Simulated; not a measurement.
# Timings for GaSi2HF: r²SCAN, CCSD(T) and more

GaSi2HF has 5 atoms, and is taken here with a charge of +1 and with spin multiplicity 3, which need not be its ground state. A run at the CCSD(T)/def2-TZVP level (159 basis functions) took 2.6 min, on 2 threads of an Arm Neoverse V2. Every run below took under five minutes.

Neighbour distances: Ga–Si 2.88 Å, Si–Si 2.32 Å, Si–F 1.65 Å, Si–H 1.49 Å. Single points, run with an electronic-structure code. Settings: unrestricted. Each one ran with 2 threads of an Arm Neoverse V2.
- PBE0 (def2-TZVPD, 189 functions; also forces): 14 s; energy −2603.47921 hartree
- CCSD(T) (def2-TZVP, 159 functions; 20 frozen orbitals): 2.6 min; energy −2601.62193 hartree, correlation energy −0.65988 hartree

No cost ratio is given, since the runs differ in settings.

Another geometry was used too. Neighbour distances: Ga–Si 2.76 Å, Si–Si 2.26 Å, Si–F 1.62 Å, Si–H 1.47 Å. Single point, run with an electronic-structure code. Settings: def2-SVP (87 functions); unrestricted; no search from other starts. r²SCAN-D4 took 3.9 s on 2 threads of an Arm Neoverse V2. Result: energy −2603.37267 hartree.

The CCSD(T)/def2-TZVP run was launched with `dft run input.yaml --threads 2 --pin off --max-ram 4350MiB --events-out events.jsonl --progress --plain --runs-dir runs`.

Each time is the wall time of a single run on a shared host, where other jobs can slow it. The program was a development build of December 2026, and later builds may differ in speed. Unless noted, its times include a search for a lower state from other starts. Results belong to these settings; their convergence is not shown here.
